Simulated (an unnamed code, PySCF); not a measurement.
C4H8OSi at 6 levels of theory: results, times and hardware

C4H8OSi (SMILES C=C1CC1O[SiH3]) has 14 atoms, and is taken here as neutral and with spin multiplicity 1. An NMR calculation at the B3LYP/pcSseg-1 level (149 basis functions) took 11 s in PySCF, on 1 thread of an Arm Neoverse V2.

Neighbour distances include: Si–O 1.67 Å, C–O 1.39 Å, C–C 1.32 to 1.53 Å, Si–H 1.49 to 1.50 Å. NMR calculations, computed with PySCF 2.14.0 (with in-house routines). Settings: pcSseg-1 (149 functions); density fitting. Each one ran with 1 thread of an Arm Neoverse V2.

Method     Mean C shielding (ppm)  Mean H shielding (ppm)  HOMO–LUMO gap (eV)  Wall time
BP86       97.9                    27.10                   5.06                17 s
PBE        98.1                    27.02                   5.03                18 s
B3LYP      98.0                    27.37                   6.86                11 s
BHandHLYP  104.4                   27.52                   9.43                11 s
PBE0       103.5                   27.19                   7.30                12 s

With matching settings and hardware, PBE0 took about 0.64 times as long as PBE. A ratio under one can come from fewer iterations or a quieter host.

Another geometry was used too. Neighbour distances include: Si–O 1.62 Å, C–O 1.38 Å, C–C 1.31 to 1.52 Å, Si–H 1.45 to 1.47 Å. Single point, computed with the unnamed code. Settings: def2-SVP (128 functions); no search from other starts. r²SCAN-D4 result: energy −521.46687 hartree.

The r²SCAN-D4/def2-SVP run was launched with:
    dft run input.yaml --threads 2 --pin off --max-ram 4350MiB --events-out events.jsonl --progress --plain --runs-dir runs

Each time is the wall time of a single run on a shared host, where other jobs can slow it. The unnamed code was a development build of December 2026. Results belong to these settings; their convergence is not shown here.
